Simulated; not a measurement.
# Timings for Zn6O7: PBE, PBE0 and more

Zn6O7 has 13 atoms, and is taken here as neutral and with spin multiplicity 3, which need not be its ground state. A run at the PBE0-D4/def2-SVP level (284 basis functions) took 51 s, on 6 threads of an Arm Neoverse V1. Every run below took under a minute.

Neighbour distances: Zn–Zn 2.67 to 2.93 Å, Zn–O 1.82 to 2.19 Å, O–O 1.50 Å. Single points, computed with an electronic-structure code. Settings: def2-SVP (284 functions); unrestricted; no search from other starts. Hardware for each run: 6 threads of an Arm Neoverse V1.

| Method | Energy (hartree) | Wall time | Notes |
| --- | --- | --- | --- |
| PBE-D4 | −11198.95916 | 21 s | started from an earlier run |
| r²SCAN-D4 | −11200.79397 | 50 s | started from an earlier run |
| PBE0-D4 | −11199.04110 | 51 s |  |

No ratio to PBE-D4 is drawn for r²SCAN-D4 or PBE0-D4, because of different settings or a start from an earlier run.

The PBE0-D4 run was launched with `dft run in.yaml --threads 6 --pin off --events-out ev --progress --plain --max-ram 7833MiB`.

Each time is the wall time of a single run on a shared host, where other jobs can slow it. The program was a development build of December 2026, and later builds may differ in speed. Results belong to these settings; their convergence is not shown here.
